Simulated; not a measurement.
# Mg3Se4: results and run times by method

The system is a crystal of composition Mg3Se4. A run at the r²SCAN level (7 atoms, 10×10×6 k mesh) finished in 2.3 min, on 1 thread of an Arm Neoverse V2. Every run below took under ten minutes.

Cell: 7 atoms, space group C2/m, edges of 7.685, 7.685 and 7.215 Å, angles of 115.5°, 115.5° and 24.2°, 22.44 Å³ per atom. Single points with forces and stress, run with an electronic-structure code. Settings: a 10×10×6 k mesh; no spin polarisation. Hardware for each run: 1 thread of an Arm Neoverse V2.
- PBE (plane waves to 420 eV with PAW; also bands on a path, DOS, Bader charges, populations and fields on a grid): 5.6 min; no gap, pressure 0.0 GPa, largest force 0.004 eV/Å
- r²SCAN (plane waves to 500 eV with PAW): 2.3 min; no gap, pressure −1.2 GPa, largest force 0.135 eV/Å

No ratio is drawn from the two times, since the runs differ in settings.

The r²SCAN run was launched with `dft run input.yaml --threads 1 --pin off --max-ram 2560MiB --backend cpu --events-out ev --progress --plain --runs-dir out`.

Each time is the wall time of a single run on a shared host, where other jobs can slow it. The times of the program are those of a development build of December 2026. Results belong to these settings; their convergence is not shown here.
